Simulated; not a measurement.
How long does CCSD(T) take for C3H8O2SeSi?

C3H8O2SeSi (SMILES C[Se][SiH]1OCCO1) has 15 atoms, and is taken here as neutral and with spin multiplicity 1. A run at the CCSD(T)/def2-SVP level (160 basis functions) took 63 s, on 4 threads of an Arm Neoverse V1. Every run below took under five minutes.

Neighbour distances include: Si–Se 2.25 Å, C–Se 1.96 Å, Si–O 1.68 Å, C–O 1.41 Å. Single points, computed with an electronic-structure code. Each one ran with 4 threads of an Arm Neoverse V1.

Method   Basis                       Energy (hartree)  Correlation energy (hartree)  Wall time  Notes
MP2      def2-TZVPP (357 functions)  −2958.35732       −1.36812                      16 s       19 frozen orbitals
CCSD(T)  def2-SVP (160 functions)    −2957.45714       −1.19652                      63 s       19 frozen orbitals

No cost ratio is given, since the runs differ in settings.

Another geometry was used too. Neighbour distances include: Si–Se 2.24 Å, C–Se 1.97 Å, Si–O 1.64 Å, C–O 1.39 to 1.40 Å. Single point, computed with an electronic-structure code. Settings: def2-SVP (160 functions); no search from other starts. r²SCAN-D4 took 2.5 s on 4 threads of an Arm Neoverse V1. Result: energy −2959.94694 hartree.

The CCSD(T)/def2-SVP run was launched with:
    dft run input.yaml --threads 4 --pin off --max-ram 7830MiB --events-out events.jsonl --progress --plain --runs-dir runs

Times are wall-clock times, each measured once on a host shared with other jobs, which makes it rough. The program was a development build of December 2026, and later builds may differ in speed. Unless noted, its times include a search for a lower state from other starts. The results hold for the settings shown, and need not be converged.
